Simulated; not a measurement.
# The cost of calculations on SnH4Cl

SnH4Cl has 6 atoms, and is taken here as neutral and with spin multiplicity 2. A geometry optimisation at the r²SCANh/def2-SVP level (64 basis functions) finished in 40 s, on 2 threads of an Intel Xeon Platinum 8175M (Skylake).

Neighbour distances at the start: Sn–Cl 2.40 Å, Sn–H 1.71 Å. No bond of normal length joins SnH3Cl and H, which come within 2.57 Å. Geometry optimisation, run with an electronic-structure code. Settings: def2-SVP (64 functions); unrestricted; core potential. r²SCANh took 40 s on 2 threads of an Intel Xeon Platinum 8175M (Skylake). Result: energy −676.70210 hartree, dipole 2.74 D.

Neighbour distances at the start: Sn–Cl 2.40 Å, Sn–H 1.72 Å. No bond of normal length joins SnH3Cl and H, which come within 2.57 Å. Geometry optimisation, computed with an electronic-structure code. Settings: def2-SVP (64 functions); unrestricted; core potential. PBE took 18 s on 1 thread of an Arm Neoverse V2. Result: energy −676.45972 hartree, dipole 2.41 D.

The r²SCANh run was launched with `dft run input.yaml --threads 2 --pin off --max-ram 3072MiB --backend cpu --events-out ev --progress --plain --runs-dir out`.

Times are wall-clock times, each measured once on a host shared with other jobs, which makes it rough. The program was a development build of December 2026, and later builds may differ in speed. Unless noted, its times include a search for a lower state from other starts. The results hold for the settings shown, and need not be converged.
